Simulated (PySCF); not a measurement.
# Timings for AlHOF: B3LYP, CISD and more

AlHOF has 4 atoms, and is taken here with a charge of +1 and with spin multiplicity 1. A run at the CISD/STO-6G level (20 basis functions) needed 1.0 s in PySCF, on 1 thread of an Arm Neoverse V1.

Neighbour distances: Al–F 1.64 Å, Al–O 1.73 Å, Al–H 1.56 Å. Single points, computed with PySCF 2.14.0. Settings: STO-6G (20 functions).

| Method | Energy (hartree) | Correlation energy (hartree) | HOMO–LUMO gap (eV) | Wall time | Hardware | Notes |
| --- | --- | --- | --- | --- | --- | --- |
| B3LYP | −415.94445 | – | 1.24 | 4.5 s | 1 thread, Arm Neoverse V2 |  |
| M06-2X | −415.84148 | – | 3.85 | 6.6 s | 1 thread, Arm Neoverse V2 |  |
| PBE0 | −415.67097 | – | 1.58 | 3.9 s | 1 thread, Arm Neoverse V2 |  |
| B2PLYP | −415.61360 | – | – | 4.2 s | 1 thread, Arm Neoverse V2 | 7 frozen orbitals |
| MP2 | −414.83176 | −0.07033 | – | 1.1 s | 1 thread, Arm Neoverse V1 | 7 frozen orbitals |
| CISD | −414.87032 | −0.10889 | – | 1.0 s | 1 thread, Arm Neoverse V1 | 7 frozen orbitals |

With matching settings and hardware, B2PLYP took about as long as B3LYP. No ratio to B3LYP is drawn for MP2 or CISD, since the runs differ in hardware.

The CISD run was launched with `OMP_NUM_THREADS=1 python run.py`.

Times are wall-clock times, each measured once on a host shared with other jobs, which makes it rough. Results belong to these settings; their convergence is not shown here.
